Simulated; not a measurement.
# What BLYP and CCSD(T) cost for WN2H4S2

WN2H4S2 (SMILES [NH2][W]([NH2])(=[S])=[S]) has 9 atoms, and is taken here as neutral and with spin multiplicity 1. A run at the CCSD(T)/def2-TZVPP level (258 basis functions) took 4.3 min, on 4 threads of an Arm Neoverse V2. Every run below took under five minutes.

Neighbour distances: W–S 2.13 Å, W–N 1.93 Å, N–H 1.01 Å. Single points, computed with an electronic-structure code. Settings: core potential. Each run used 4 threads of an Arm Neoverse V2.

| Method | Basis | Energy (hartree) | Correlation energy (hartree) | HOMO–LUMO gap (eV) | Dipole (D) | Wall time | Notes |
| --- | --- | --- | --- | --- | --- | --- | --- |
| BLYP-D4 | def2-TZVPP (258 functions) | −975.63960 | – | 2.80 | – | 2.2 s |  |
| revPBE-D4 | def2-TZVPP (258 functions) | −975.58501 | – | 2.83 | – | 2.4 s |  |
| B97M-V | def2-TZVPP (258 functions) | −975.43490 | – | 3.27 | – | 10 s |  |
| r²SCAN-D4 | def2-TZVPP (258 functions) | −975.59066 | – | 3.13 | 4.19 | 6.0 s | also forces |
| HSE06-D4 | def2-TZVPP (258 functions) | −975.22405 | – | 3.86 | – | 3.6 s |  |
| LC-ωPBE | def2-TZVPP (258 functions) | −975.34221 | – | 9.13 | – | 3.0 s |  |
| PBE0-D4 | def2-TZVPP (258 functions) | −975.24466 | – | 4.62 | – | 3.1 s |  |
| PBE-QIDH | def2-TZVPP (258 functions) | −974.95419 | – | – | – | 6.5 s | 12 frozen orbitals |
| MP2 | def2-QZVPP (455 functions) | −974.34327 | −1.42287 | – | – | 18 s | 12 frozen orbitals |
| RPA@PBE | def2-TZVPP (258 functions) | −974.73414 | −1.92045 | – | – | 6.0 s | 12 frozen orbitals |
| CCSD(T) | def2-TZVPP (258 functions) | −974.24165 | −1.34991 | – | – | 4.3 min | 12 frozen orbitals |

On like hardware and at like settings, PBE-QIDH/def2-TZVPP took about 3.0 times as long as BLYP-D4/def2-TZVPP, RPA@PBE/def2-TZVPP about 2.7 times and CCSD(T)/def2-TZVPP about 120 times. No ratio to BLYP-D4/def2-TZVPP is drawn for r²SCAN-D4/def2-TZVPP or MP2/def2-QZVPP, since the runs differ in settings.

The CCSD(T)/def2-TZVPP run was launched with `dft run in.yaml --threads 4 --pin off --events-out ev --progress --plain --max-ram 10444MiB`.

Times are wall-clock times, each measured once on a host shared with other jobs, which makes it rough. The program was a development build of December 2026, and later builds may differ in speed. Unless noted, its times include a search for a lower state from other starts. Results belong to these settings; their convergence is not shown here.
